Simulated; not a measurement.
GaGeH2 at 14 levels of theory: results, times and hardware

GaGeH2 has 4 atoms, and is taken here as neutral and with spin multiplicity 4, which need not be its ground state. A run at the CCSDT(Q)/cc-pVDZ level (64 basis functions) needed 38 s, on 1 thread of an Intel Xeon Platinum 8488C (Sapphire Rapids).

Neighbour distances: Ga–Ge 2.34 Å, Ge–H 1.69 Å, Ga–H 1.58 Å. Single points, run with an electronic-structure code. Each run used 1 thread of an Intel Xeon Platinum 8488C (Sapphire Rapids).

Method    Basis                   Energy (hartree)  Correlation energy (hartree)  Dipole (D)  Wall time  Notes
PBE       cc-pVDZ (64 functions)  −4002.22090       –                             –           5.5 s      unrestricted
B97M-V    cc-pVDZ (64 functions)  −4002.05672       –                             –           18 s       unrestricted
r²SCAN    cc-pVDZ (64 functions)  −4002.80483       –                             0.88        12 s       unrestricted; also forces
HF        cc-pVDZ (64 functions)  −3999.56397       –                             –           6.5 s      unrestricted
B3LYP     cc-pVDZ (64 functions)  −4002.92354       –                             –           6.5 s      unrestricted
PBE0      cc-pVDZ (64 functions)  −4002.31205       –                             0.87        7.5 s      unrestricted; also forces
ωB97M-V   cc-pVDZ (64 functions)  −4002.59542       –                             0.85        18 s       unrestricted; also forces
B2PLYP    cc-pVDZ (64 functions)  −4001.98163       –                             –           4.8 s      28 frozen orbitals; unrestricted
MP2       cc-pVDZ (64 functions)  −3999.68294       −0.12423                      –           11 s       28 frozen orbitals; restricted open-shell; also forces
RPA@PBE   cc-pVDZ (64 functions)  −3999.78883       −0.26814                      –           8.0 s      28 frozen orbitals; unrestricted
CCSD      cc-pVDZ (64 functions)  −3999.71536       −0.15139                      –           21 s       28 frozen orbitals; unrestricted
CCSD(T)   cc-pVDZ (64 functions)  −3999.72064       −0.15667                      –           26 s       28 frozen orbitals; unrestricted; also forces
CCSDT     STO-3G (38 functions)   −3953.86176       −0.09484                      –           39 s       18 frozen orbitals; restricted open-shell
CCSDT(Q)  cc-pVDZ (64 functions)  −3999.72237       −0.15840                      –           38 s       28 frozen orbitals; unrestricted

No ratio to PBE/cc-pVDZ is drawn for the higher levels, because of different settings or searches for a lower state. CCSDT(Q)/cc-pVDZ lies 1.73 millihartree below CCSD(T)/cc-pVDZ.

The CCSDT(Q)/cc-pVDZ run was launched with:
    dft run in.yaml --threads 1 --pin off --events-out ev --progress --plain --max-ram 2393MiB

Times are wall-clock times, each measured once on a host shared with other jobs, which makes it rough. The program was a development build of December 2026, and later builds may differ in speed. Unless noted, its times include a search for a lower state from other starts. Results belong to these settings; their convergence is not shown here.
